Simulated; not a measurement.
# C3H5FN2Si at 3 levels of theory: results, times and hardware

C3H5FN2Si (SMILES Fc1n[nH]cc1[SiH3]) has 12 atoms, and is taken here as neutral and with spin multiplicity 1. A run at the CCSD(T)/def2-SVP level (127 basis functions) took 61 s, on 2 threads of an AMD EPYC (Zen 3).

Neighbour distances include: Si–C 1.87 Å, C–F 1.33 Å, N–N 1.35 Å, C–N 1.31 to 1.35 Å. Single points, computed with an electronic-structure code. Each one ran with 2 threads of an AMD EPYC (Zen 3).

| Method | Basis | Energy (hartree) | Correlation energy (hartree) | Wall time | Notes |
| --- | --- | --- | --- | --- | --- |
| MP2 | def2-TZVPP (298 functions) | −615.13173 | −1.24279 | 29 s | 11 frozen orbitals |
| CCSD(T) | def2-SVP (127 functions) | −614.48081 | −1.07358 | 61 s | 11 frozen orbitals |

No cost ratio is given, since the runs differ in settings.

Another geometry was used too. Neighbour distances include: Si–C 1.87 Å, C–F 1.33 Å, N–N 1.33 Å, C–N 1.31 to 1.35 Å. Single point, run with an electronic-structure code. Settings: def2-SVP (127 functions); no search from other starts. r²SCAN-D4 took 6.0 s on 2 threads of an AMD EPYC (Zen 3). Result: energy −615.60967 hartree, HOMO–LUMO gap 5.83 eV.

The CCSD(T)/def2-SVP run was launched with `dft run input.yaml --threads 2 --pin off --max-ram 5220MiB --events-out events.jsonl --progress --plain --runs-dir runs`.

Each time is the wall time of a single run on a host shared with other jobs, which makes it rough. The program was a development build of December 2026, and later builds may differ in speed. Unless noted, its times include a search for a lower state from other starts. Results belong to these settings; their convergence is not shown here.
